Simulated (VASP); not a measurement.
# Timings for VI: PBE and r²SCAN

The system is a crystal of composition VI. A relaxation of cell and atoms at the r²SCAN level (2 atoms, 4×4×4 k mesh) took 6.2 min in VASP, with 1 MPI rank on a virtual AMD Turin.

Starting cell: 2 atoms, space group Pm-3m, edges of 3.846 Å, angles of 90°, 28.44 Å³ per atom. Relaxations of cell and atoms, run with VASP 6.6.1. Further output: populations. Settings: plane waves to 600 eV with PAW (I, V_sv); a 4×4×4 k mesh; spin-polarised.
- PBE: 29 s with 1 MPI rank on an AMD EPYC 9R45 (Zen 5); relaxed volume 24.17 Å³/atom, no gap, net moment 3.68 μB
- r²SCAN: 6.2 min with 1 MPI rank on a virtual AMD Turin; relaxed volume 24.95 Å³/atom, no gap, net moment 3.91 μB

No cost ratio is given, since the runs differ in hardware and settings. The cell relaxes to 24.95 Å³ per atom with r²SCAN, against 24.17 with PBE. The time of r²SCAN includes a first step with PBE, which took 28 s. A busy host probably lengthened the run of r²SCAN.

Each step of the r²SCAN run was launched with `mpirun -np 1 vasp_std > vasp.out`.

Times are wall-clock times, each measured once on a shared host, where other jobs can slow it. The results hold for the settings shown, and need not be converged.
